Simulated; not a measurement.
What LDA and CCSD(T) cost for CH6NSSb

CH6NSSb (SMILES NC[S][SbH2]) has 10 atoms, and is taken here as neutral and with spin multiplicity 1. A run at the CCSD(T)/def2-TZVPP level (238 basis functions) took 3.4 min, on 4 threads of an Arm Neoverse V1. Every run below took under five minutes.

Neighbour distances include: Sb–S 2.40 Å, C–S 1.86 Å, C–N 1.42 Å, Sb–H 1.72 Å. Single points, computed with an electronic-structure code. Hardware for each run: 4 threads of an Arm Neoverse V1.

Method     Basis                         Energy (hartree)  Correlation energy (hartree)  HOMO–LUMO gap (eV)  Dipole (D)  Wall time  Notes
LDA        def2-TZVPP (238 functions)    −732.39084        –                             3.72                –           1.4 s      core potential
BLYP-D4    def2-TZVPP (238 functions)    −734.89074        –                             3.77                –           2.2 s      core potential
B97M-V     def2-TZVPP (238 functions)    −734.85858        –                             4.38                –           11 s       core potential
r²SCAN-D4  def2-TZVPP (238 functions)    −734.98123        –                             4.30                1.12        5.5 s      core potential; also forces
HF         ANO-RCC-VTZP (246 functions)  −6972.43943       –                             –                   –           4.7 s
HSE06-D4   def2-TZVPP (238 functions)    −734.71531        –                             5.05                –           3.4 s      core potential
PBE0-D4    def2-TZVPP (238 functions)    −734.73037        –                             5.81                –           3.2 s      core potential
ωB97X-V    def2-TZVPP (238 functions)    −734.85788        –                             10.06               –           8.0 s      core potential
B2PLYP     def2-TZVPP (238 functions)    −734.54552        –                             –                   –           6.0 s      11 frozen orbitals; core potential
MP2        def2-QZVPP (446 functions)    −733.87281        −1.20626                      –                   –           21 s       11 frozen orbitals; core potential
RPA@PBE    def2-TZVPP (238 functions)    −734.03959        −1.44727                      –                   –           6.0 s      11 frozen orbitals; core potential
CCSD(T)    def2-TZVPP (238 functions)    −733.64103        −0.99260                      –                   –           3.4 min    11 frozen orbitals; core potential

With matching settings and hardware, B2PLYP/def2-TZVPP took about 4.5 times as long as LDA/def2-TZVPP, RPA@PBE/def2-TZVPP about 4.5 times and CCSD(T)/def2-TZVPP about 150 times. No ratio to LDA/def2-TZVPP is drawn for r²SCAN-D4/def2-TZVPP or MP2/def2-QZVPP, since the runs differ in settings.

The CCSD(T)/def2-TZVPP run was launched with:
    dft run in.yaml --threads 4 --pin off --events-out ev --progress --plain --max-ram 10444MiB

Each time is the wall time of a single run on a shared host, where other jobs can slow it. The times of the program are those of a development build of December 2026. Unless noted, its times include a search for a lower state from other starts. The results hold for the settings shown, and need not be converged.
